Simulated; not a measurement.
# How long does MP2 take for Cu8Al2?

Cu8Al2 has 10 atoms, and is taken here as neutral and with spin multiplicity 1. A run at the MP2/def2-SVP level (284 basis functions) took 60 s, on 6 threads of an Intel Xeon at 2.5 GHz, building on an earlier run.

Neighbour distances: Cu–Cu 2.38 to 2.61 Å, Cu–Al 2.36 to 2.70 Å. Single points, run with an electronic-structure code. Settings: no search from other starts. Each run used 6 threads of an Intel Xeon at 2.5 GHz.
- PBE-D4 (def2-SVP, 284 functions; started from an earlier run; also forces): 16 s; energy −13605.11775 hartree, HOMO–LUMO gap 0.96 eV, dipole 1.34 D
- r²SCAN-D4 (def2-SVP, 284 functions; started from an earlier run): 45 s; energy −13607.18468 hartree, HOMO–LUMO gap 1.06 eV
- HF (STO-3G, 162 functions): 2.2 min; energy −13441.33836 hartree, HOMO–LUMO gap 4.98 eV
- PBE0-D4 (def2-SVP, 284 functions; started from an earlier run): 43 s; energy −13605.10211 hartree, HOMO–LUMO gap 2.13 eV
- MP2 (def2-SVP, 284 functions; 82 frozen orbitals; started from an earlier run): 60 s; energy −13596.20384 hartree, correlation energy −2.91595 hartree

No ratio to PBE-D4/def2-SVP is drawn for r²SCAN-D4/def2-SVP, PBE0-D4/def2-SVP or MP2/def2-SVP, since the runs differ in settings.

The MP2/def2-SVP run was launched with `dft run in.yaml --threads 6 --pin off --events-out ev --progress --plain --max-ram 7833MiB`.

Each time is the wall time of a single run on a host shared with other jobs, which makes it rough. The program was a development build of December 2026, and later builds may differ in speed. Results belong to these settings; their convergence is not shown here.
